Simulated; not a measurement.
# Si31C32Te: results and run times by method

The system is a supercell of composition Si31C32Te. A run at the HSE06 level (64 atoms, 1×1×1 shifted k mesh) needed 2.4 min, on 7 threads of an Arm Neoverse V2. Every run below took under five minutes.

Cell: 64 atoms, edges of 8.714 Å, angles of 90°, 10.34 Å³ per atom. Single points with forces, populations and analysis of states, run with an electronic-structure code. Settings: a 1×1×1 shifted k mesh; no spin polarisation; symmetry off. Each run used 7 threads of an Arm Neoverse V2.

| Method | Basis | Gap (eV) | Largest force (eV/Å) | Wall time |
| --- | --- | --- | --- | --- |
| r²SCAN | PAW, 500 eV | 0.57 | 0.506 | 23 s |
| HSE06 | PAW, 420 eV | – | 0.436 | 2.4 min |

No ratio is drawn from the two times, since the runs differ in settings. At one k point in this cell, the results of HSE06 may be off.

The HSE06 run was launched with `dft run in.yaml --threads 7 --pin off --max-ram 26600MiB --runs-dir r --events-out ev --progress --plain`.

Times are wall-clock times, each measured once on a host shared with other jobs, which makes it rough. The times of the program are those of a development build of December 2026. Gaps lie between the cell's highest filled and lowest empty level on the k mesh. The 1×1×1 mesh is coarse, and a denser one would cost more. The results hold for the settings shown, and need not be converged.
